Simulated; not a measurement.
# How long does r²SCAN take for AlBGeH4?

AlBGeH4 has 7 atoms, and is taken here as neutral and with spin multiplicity 3, which need not be its ground state. A run at the r²SCAN-D4/def2-SVP level (84 basis functions) needed 5.4 s, on 1 thread of an Arm Neoverse V1.

Neighbour distances include: Al–Ge 2.74 Å, B–Ge 2.01 Å, Al–B 2.12 Å, Al–H 1.57 to 1.81 Å. Single points, computed with an electronic-structure code. Settings: unrestricted. Each one ran with 1 thread of an Arm Neoverse V1.
- r²SCAN-D4 (def2-SVP, 84 functions; no search from other starts): 5.4 s; energy −2346.17272 hartree
- HF (STO-3G, 36 functions): 0.61 s; energy −2317.30983 hartree

No ratio is drawn from the two times, since the runs differ in settings.

The r²SCAN-D4/def2-SVP run was launched with `dft run input.yaml --threads 1 --pin off --max-ram 2610MiB --events-out events.jsonl --progress --plain --runs-dir runs`.

Each time is the wall time of a single run on a host shared with other jobs, which makes it rough. The program was a development build of December 2026, and later builds may differ in speed. Unless noted, its times include a search for a lower state from other starts. The results hold for the settings shown, and need not be converged.
